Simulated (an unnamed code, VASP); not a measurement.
# RaTe: results and run times by method

The system is a crystal of composition RaTe. A run at the r²SCAN level (2 atoms, 6×6×6 k mesh) finished in 2.2 min in VASP, with 1 MPI rank on an Intel Xeon.

Cell: 2 atoms, space group P-6m2, edges of 4.941, 4.941 and 4.525 Å, angles of 90°, 90° and 120°, 47.83 Å³ per atom. Single points with forces and stress, computed with VASP 6.6.1. Settings: no spin polarisation.
- PBE (plane waves to 520 eV with PAW (Ra_sv, Te); 4×4×4 mesh): 17 s with 1 MPI rank on an AMD EPYC 9R45 (Zen 5); gap 1.58 eV, pressure 0.0 GPa
- r²SCAN (plane waves to 550 eV with PAW (Ra_sv, Te); 6×6×6 mesh): 2.2 min with 1 MPI rank on an Intel Xeon; gap 1.99 eV, pressure 0.0 GPa

No cost ratio is given, since the runs differ in hardware and settings. The time of r²SCAN includes a first step with PBE, which took 31 s.

Starting cell: 2 atoms, space group P-6m2, edges of 4.864, 4.864 and 4.476 Å, angles of 90°, 90° and 120°, 45.86 Å³ per atom. Relaxation at fixed volume, computed with the unnamed code. Settings: plane waves to 600 eV with PAW; a 6×6×6 k mesh; no spin polarisation; r²SCAN. Result: gap 1.96 eV.

Each step of the r²SCAN (VASP) run was launched with `mpirun -np 1 vasp_std > vasp.out`.

Each time is the wall time of a single run on a host shared with other jobs, which makes it rough. The unnamed code was a development build of December 2026. Gaps are read on the k mesh, which can miss the band edges. The results hold for the settings shown, and need not be converged.
